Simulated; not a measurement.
# What PBE and CCSDT(Q) cost for GaBHF

GaBHF has 4 atoms, and is taken here as neutral and with spin multiplicity 1. A run at the CCSDT(Q)/cc-pVDZ level (60 basis functions) took 21 s, on 1 thread of an Arm Neoverse V2. Every run below took under a minute.

Neighbour distances: Ga–F 1.73 Å, Ga–B 1.91 Å, B–H 1.18 Å. Single points, computed with an electronic-structure code. Settings: cc-pVDZ (60 functions). Each run used 1 thread of an Arm Neoverse V2.

| Method | Energy (hartree) | Correlation energy (hartree) | Dipole (D) | Wall time | Notes |
| --- | --- | --- | --- | --- | --- |
| PBE | −2049.60525 | – | – | 15 s | unrestricted |
| r²SCAN | −2049.96835 | – | 0.65 | 34 s | unrestricted; also forces |
| HF | −2047.85204 | – | – | 4.1 s | unrestricted |
| B3LYP | −2050.08586 | – | – | 12 s | unrestricted |
| BHLYP | −2049.95710 | – | – | 10 s | unrestricted |
| ωB97X-V | −2049.80527 | – | – | 32 s | unrestricted |
| B2PLYP | −2049.51172 | – | – | 12 s | 16 frozen orbitals; unrestricted |
| MP2 | −2048.14035 | −0.31564 | – | 0.48 s | 16 frozen orbitals; no search from other starts |
| RPA@PBE | −2048.31657 | −0.50825 | – | 19 s | 16 frozen orbitals; unrestricted |
| CCSD(T) | −2048.17707 | −0.35235 | – | 4.2 s | 16 frozen orbitals; also forces |
| CCSDT(Q) | −2048.18008 | −0.35536 | – | 21 s | 16 frozen orbitals |

No ratio to PBE is drawn for the higher levels, because of different settings or searches for a lower state. ⟨S²⟩ of the unrestricted determinant reaches 0.99, against 0.00 for a pure spin state. CCSDT(Q) lies 3.01 millihartree below CCSD(T).

The CCSDT(Q) run was launched with `dft run in.yaml --threads 1 --pin off --events-out ev --progress --plain --max-ram 2393MiB`.

Times are wall-clock times, each measured once on a host shared with other jobs, which makes it rough. The times of the program are those of a development build of December 2026. Unless noted, its times include a search for a lower state from other starts. Results belong to these settings; their convergence is not shown here.
